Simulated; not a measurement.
The cost of calculations on Ag8Te4

Ag8Te4 has 12 atoms, and is taken here with a charge of +1 and with spin multiplicity 2. A run at the RPA@PBE/def2-TZVP level (520 basis functions) took 24 s, on one NVIDIA H100 GPU and 2 threads of an AMD EPYC 7R13 (Zen 3), building on an earlier run. Every run below took under a minute.

Neighbour distances: Ag–Te 2.64 to 2.91 Å, Ag–Ag 2.78 to 3.22 Å. Single points, run with an electronic-structure code. Settings: unrestricted; no search from other starts. Hardware for each run: one NVIDIA H100 GPU and 2 threads of an AMD EPYC 7R13 (Zen 3).

Method     Basis                      Energy (hartree)  Correlation energy (hartree)  Wall time  Notes
PBE-D4     def2-TZVP (520 functions)  −2248.49234       –                             17 s       density fitting; core potential; started from an earlier run; also forces
r²SCAN-D4  def2-TZVP (520 functions)  −2249.20467       –                             15 s       density fitting; core potential; started from an earlier run
HF         STO-3G (324 functions)     −67361.96620      –                             53 s
PBE0-D4    def2-TZVP (520 functions)  −2248.39027       –                             18 s       density fitting; core potential; started from an earlier run
MP2        def2-TZVP (520 functions)  −2242.97136       −5.81001                      21 s       16 frozen orbitals; core potential; started from an earlier run
RPA@PBE    def2-TZVP (520 functions)  −2244.27460       −7.40788                      24 s       16 frozen orbitals; core potential; started from an earlier run

No ratio to PBE-D4/def2-TZVP is drawn for the higher levels, since the runs differ in settings. ⟨S²⟩ of the unrestricted determinant reaches 6.32, against 0.75 for a pure spin state.

The RPA@PBE/def2-TZVP run was launched with:
    dft run in.yaml --threads 2 --pin off --events-out ev --progress --plain --max-ram 32768MiB --backend cuda --devices 0, --max-vram 18GiB

Each time is the wall time of a single run on a shared host, where other jobs can slow it. Other jobs may have used the GPU too. The times of the program are those of a development build of December 2026. Results belong to these settings; their convergence is not shown here.
